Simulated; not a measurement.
How long does PBE0-DH take for Ti3O5?

Ti3O5 has 8 atoms, and is taken here with a charge of −1 and with spin multiplicity 2. A run at the PBE0-DH/def2-SVP level (163 basis functions) needed 3.8 min, on 4 threads of an Arm Neoverse V1.

Neighbour distances: Ti–Ti 2.42 to 2.73 Å, Ti–O 1.62 to 2.15 Å. Single points, computed with an electronic-structure code. Settings: unrestricted. Each one ran with 4 threads of an Arm Neoverse V1.

Method     Basis                      Energy (hartree)  Wall time  Notes
PBE-D4     def2-TZVP (290 functions)  −2924.17493       19 s       no search from other starts; started from an earlier run
r²SCAN-D4  def2-TZVP (290 functions)  −2924.92831       48 s       no search from other starts; started from an earlier run
PBE0-D4    def2-TZVP (290 functions)  −2924.14102       1.7 min    no search from other starts
PBE0-DH    def2-SVP (163 functions)   −2923.12631       3.8 min    20 frozen orbitals

No ratio to PBE-D4/def2-TZVP is drawn for r²SCAN-D4/def2-TZVP, PBE0-D4/def2-TZVP or PBE0-DH/def2-SVP, because of different settings or a start from an earlier run. The highest filled level lies above zero in at least one run, where the extra charge is then held only by the finite basis. ⟨S²⟩ of the unrestricted determinant reaches 1.61, against 0.75 for a pure spin state.

The PBE0-DH/def2-SVP run was launched with:
    dft run in.yaml --threads 4 --pin off --events-out ev --progress --plain --max-ram 6963MiB

Times are wall-clock times, each measured once on a host shared with other jobs, which makes it rough. The times of the program are those of a development build of December 2026. Unless noted, its times include a search for a lower state from other starts. Results belong to these settings; their convergence is not shown here.
